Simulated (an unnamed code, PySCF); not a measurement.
How long does CCSD(T) take for CF2I?

CF2I (SMILES F[C+](F)I) has 4 atoms, and is taken here with a charge of +1 and with spin multiplicity 1. A run at the CCSD(T)/def2-QZVPP level (246 basis functions) took 1.9 min in the unnamed code, on 4 threads of an Intel Xeon at 2.5 GHz (Skylake/Cascade Lake).

Neighbour distances: C–I 1.99 Å, C–F 1.25 Å. Single points, computed with the unnamed code. Settings: core potential. Each one ran with 4 threads of an Intel Xeon at 2.5 GHz (Skylake/Cascade Lake).

Method     Basis                       Energy (hartree)  Correlation energy (hartree)  Wall time  Notes
LDA        def2-TZVPP                  −533.22651        –                             1.2 s
PBE-D4     def2-TZVPP                  −535.00708        –                             1.5 s
r²SCAN-D4  def2-TZVPP                  −535.25451        –                             3.0 s
B3LYP-D4   def2-TZVPP                  −535.33215        –                             2.6 s
PBE0-D4    def2-SVP (68 functions)     −534.71637        –                             1.5 s
ωB97M-V    def2-TZVPP                  −535.16277        –                             5.8 s
B2PLYP     def2-TZVPP                  −534.93388        –                             4.8 s      7 frozen orbitals
CCSD(T)    def2-TZVPP                  −534.28582        −1.13267                      19 s       7 frozen orbitals
CCSD(T)    def2-QZVPP (246 functions)  −534.50548        −1.34010                      1.9 min    7 frozen orbitals

On like hardware and at like settings, ωB97M-V/def2-TZVPP took about 3.9 times as long as PBE-D4/def2-TZVPP, B2PLYP/def2-TZVPP about 3.2 times and CCSD(T)/def2-TZVPP about 12 times. No ratio to PBE-D4/def2-TZVPP is drawn for PBE0-D4/def2-SVP or CCSD(T)/def2-QZVPP, since the runs differ in settings.

Another geometry was used too. Neighbour distances: C–I 2.00 Å, C–F 1.25 Å. Single points, run with PySCF 2.14.0 (with in-house routines). Settings: def2-TZVP (143 functions); density fitting; core potential. Hardware for each run: 1 thread of an Arm Neoverse V2.

Method       Energy (hartree)  HOMO–LUMO gap (eV)
LDA          −533.24271        2.94
HF           −533.15344        11.93
PBE0-D3(BJ)  −535.01883        5.15

The CCSD(T)/def2-QZVPP run was launched with:
    dft run input.yaml --threads 4 --pin off --max-ram 10240MiB --backend cpu --events-out ev --progress --plain --runs-dir out

Times are wall-clock times, each measured once on a shared host, where other jobs can slow it. The times of the unnamed code are those of a development build of December 2026. Unless noted, its times include a search for a lower state from other starts. Results belong to these settings; their convergence is not shown here.
